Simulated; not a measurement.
# The cost of calculations on Mg31FeO32

The system is a supercell of composition Mg31FeO32 with a charge of +1 per cell. A run at the r²SCAN level (64 atoms, 1×1×1 shifted k mesh) finished in 8.1 s, on one NVIDIA GB300 GPU and 8 threads of an Arm Neoverse V2. Every run below took under ten seconds.

Cell: 64 atoms, edges of 8.429 Å, angles of 90°, 9.36 Å³ per atom. Single point with forces, populations and analysis of states, run with an electronic-structure code. Settings: plane waves to 500 eV with PAW; a 1×1×1 shifted k mesh; spin-polarised; symmetry off. r²SCAN took 8.1 s on one NVIDIA GB300 GPU and 8 threads of an Arm Neoverse V2. Result: gap 2.16 eV, net moment 5.00 μB.

Starting cell: 64 atoms, edges of 8.429 Å, angles of 90°, 9.36 Å³ per atom. Its atoms' positions may differ from those above. Relaxation of the atoms, computed with an electronic-structure code. Further output: populations. Settings: plane waves to 420 eV with PAW; a 1×1×1 shifted k mesh; spin-polarised; symmetry off. PBEsol took 6.8 s on one NVIDIA GB300 GPU and 8 threads of an Arm Neoverse V2. Result: gap 1.09 eV, net moment 5.00 μB.

The r²SCAN run was launched with `dft run in.yaml --threads 8 --pin off --max-ram 118750MiB --runs-dir r --events-out ev --progress --plain --backend cuda --devices 0,`.

Each time is the wall time of a single run on a host shared with other jobs, which makes it rough. Other jobs may have used the GPU too. The program was a development build of December 2026, and later builds may differ in speed. With spin, its times can include a search for a lower state. Gaps lie between the cell's highest filled and lowest empty level on the k mesh. The 1×1×1 mesh is coarse, and a denser one would cost more. The results hold for the settings shown, and need not be converged.
